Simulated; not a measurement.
# The cost of calculations on LiMg3

The system is a crystal of composition LiMg3. A run at the r²SCAN level (4 atoms, 6×6×6 k mesh) took 10 s, on 2 threads of an Intel Xeon Platinum 8259CL (Cascade Lake).

Cell: 4 atoms, space group Imm2, edges of 5.956 Å, angles of 149.4°, 63.8° and 125.5°, 21.65 Å³ per atom. Single points with forces and stress, computed with an electronic-structure code. Settings: no spin polarisation.
- LDA (plane waves to 420 eV with PAW; 14×14×14 mesh; also analysis of states): 3.7 min on 1 thread of an Arm Neoverse V1; no gap, pressure −1.4 GPa, largest force 0.025 eV/Å
- r²SCAN (plane waves to 500 eV with PAW; 6×6×6 mesh): 10 s on 2 threads of an Intel Xeon Platinum 8259CL (Cascade Lake); no gap, pressure 0.2 GPa, largest force 0.044 eV/Å

No cost ratio is given, since the runs differ in hardware and settings.

The starting cell is the same as above. Relaxation of cell and atoms, computed with an electronic-structure code. Settings: plane waves to 500 eV with PAW; a 14×14×14 k mesh; no spin polarisation. r²SCAN took 14 min on 2 threads of an Intel Xeon Platinum 8259CL (Cascade Lake). Result: relaxed volume 21.22 Å³/atom, no gap.

The r²SCAN (single point) run was launched with `dft run input.yaml --threads 2 --pin off --max-ram 5120MiB --backend cpu --events-out ev --progress --plain --runs-dir out`.

Each time is the wall time of a single run on a shared host, where other jobs can slow it. The program was a development build of December 2026, and later builds may differ in speed. Results belong to these settings; their convergence is not shown here.
